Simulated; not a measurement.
# Zn36O35F: results and run times by method

The system is a supercell of composition Zn36O35F with a charge of −1 per cell. A run at the HSE06 level (72 atoms, 1×1×1 k mesh) finished in 3.5 min, on 8 threads of an Intel Xeon at 2.5 GHz (Skylake/Cascade Lake), building on an earlier run. Every run below took under five minutes.

Cell: 72 atoms, edges of 9.840, 9.840 and 10.588 Å, angles of 90°, 90° and 120°, 12.33 Å³ per atom. Single points with forces, computed with an electronic-structure code. Settings: no spin polarisation.
- PBE (plane waves to 420 eV with PAW (an earlier set); 2×2×2 shifted mesh; started from an earlier run; also populations and analysis of states): 5.7 s on one NVIDIA H100 GPU and 4 threads of an AMD EPYC 7R13 (Zen 3); gap 0.71 eV, largest force 0.047 eV/Å
- r²SCAN (plane waves to 500 eV with PAW (an earlier set); 2×2×2 shifted mesh): 4.5 s on one NVIDIA H100 GPU and 4 threads of an AMD EPYC 7R13 (Zen 3); gap 0.74 eV, largest force 0.049 eV/Å
- HSE06 (plane waves to 420 eV with PAW (an earlier set); 1×1×1 mesh; started from an earlier run; also populations and analysis of states): 3.5 min on 8 threads of an Intel Xeon at 2.5 GHz (Skylake/Cascade Lake); gap 2.82 eV, largest force 0.075 eV/Å
- HSE06 (plane waves to 420 eV with PAW (an earlier set); 1×1×1 mesh; started from an earlier run; also populations and analysis of states): 12 s on one NVIDIA H100 GPU and 4 threads of an AMD EPYC 7R13 (Zen 3); gap 2.82 eV, largest force 0.075 eV/Å

No ratio to PBE is drawn for r²SCAN, HSE06 (CPU) or HSE06 (GPU), since the runs differ in hardware or settings. At one k point in this cell, the results of HSE06 (CPU) and HSE06 (GPU) may be off.

The HSE06 (CPU) run was launched with `dft run input.yaml --threads 8 --pin off --max-ram 19783MiB --backend cpu --events-out ev --progress --plain --runs-dir out`.

Each time is the wall time of a single run on a shared host, where other jobs can slow it. Other jobs may have used the GPU too. The times of the program are those of a development build of December 2026. Gaps lie between the cell's highest filled and lowest empty level on the k mesh. The 1×1×1 mesh is coarse, and a denser one would cost more. Results belong to these settings; their convergence is not shown here.
